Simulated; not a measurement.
The cost of calculations on CFMgO

CFMgO (SMILES O=[C][Mg][F]) has 4 atoms, and is taken here as neutral and with spin multiplicity 2. A run at the MP2/def2-TZVPP level (125 basis functions) took 1.8 s, on 1 thread of an Intel Xeon 6975P-C (Granite Rapids).

Neighbour distances: Mg–F 1.80 Å, Mg–C 2.58 Å, C–O 1.13 Å. Single points, computed with an electronic-structure code. Settings: unrestricted. Each run used 1 thread of an Intel Xeon 6975P-C (Granite Rapids).

Method   Basis                       Energy (hartree)  Correlation energy (hartree)  Dipole (D)  Wall time  Notes
PBE0     def2-TZVPD (152 functions)  −413.03835        –                             2.81        3.9 s      also forces
MP2      def2-TZVPP (125 functions)  −412.72287        −0.79738                      –           1.8 s      4 frozen orbitals
CCSD(T)  def2-SVP (60 functions)     −412.11650        −0.52684                      –           4.5 s      4 frozen orbitals

No ratio to PBE0/def2-TZVPD is drawn for MP2/def2-TZVPP or CCSD(T)/def2-SVP, since the runs differ in settings.

Another geometry was used too. Neighbour distances: Mg–F 1.74 Å, Mg–C 2.28 Å, C–O 1.14 Å. Single point, run with an electronic-structure code. Settings: def2-SVP (60 functions); unrestricted; no search from other starts. r²SCAN-D4 took 1.3 s on 1 thread of an Intel Xeon 6975P-C (Granite Rapids). Result: energy −412.89647 hartree.

The MP2/def2-TZVPP run was launched with:
    dft run input.yaml --threads 1 --pin off --max-ram 2610MiB --events-out events.jsonl --progress --plain --runs-dir runs

Each time is the wall time of a single run on a host shared with other jobs, which makes it rough. The program was a development build of December 2026, and later builds may differ in speed. Unless noted, its times include a search for a lower state from other starts. Results belong to these settings; their convergence is not shown here.
